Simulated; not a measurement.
# Timings for CH3O6S: PBE, PBE0 and more

CH3O6S (SMILES O=CO.O=S(=O)([O-])O) has 11 atoms, and is taken here with a charge of −1 and with spin multiplicity 1. A geometry optimisation at the PBE0-D4/def2-TZVPD level (350 basis functions) finished in 32 min, on 4 threads of an AMD EPYC (Zen 3).

Neighbour distances at the start: S–O 1.48 to 1.72 Å, C–O 1.22 to 1.32 Å, O–H 0.98 to 1.05 Å, C–H 1.13 Å. No bond of normal length joins CH2O2 and HSO4, which come within 1.50 Å. Geometry optimisations, run with an electronic-structure code.

| Method | Basis | Energy (hartree) | Wall time | Hardware |
| --- | --- | --- | --- | --- |
| PBE-D4 | def2-SVPD (209 functions) | −888.43619 | 3.1 min | 4 threads, AMD EPYC 7R13 (Zen 3) |
| HF | 6-31G* (130 functions) | −886.32290 | 84 s | 4 threads, AMD EPYC 7R13 (Zen 3) |
| PBE0-D4 | def2-TZVPD (350 functions) | −889.17240 | 32 min | 4 threads, AMD EPYC (Zen 3) |

No ratio to PBE-D4/def2-SVPD is drawn for PBE0-D4/def2-TZVPD, since the runs differ in hardware and settings.

The PBE0-D4/def2-TZVPD run was launched with `dft run input.yaml --threads 4 --pin off --max-ram 10240MiB --backend cpu --events-out ev --progress --plain --runs-dir out`.

Times are wall-clock times, each measured once on a shared host, where other jobs can slow it. The program was a development build of December 2026, and later builds may differ in speed. Unless noted, its times include a search for a lower state from other starts. The results hold for the settings shown, and need not be converged.
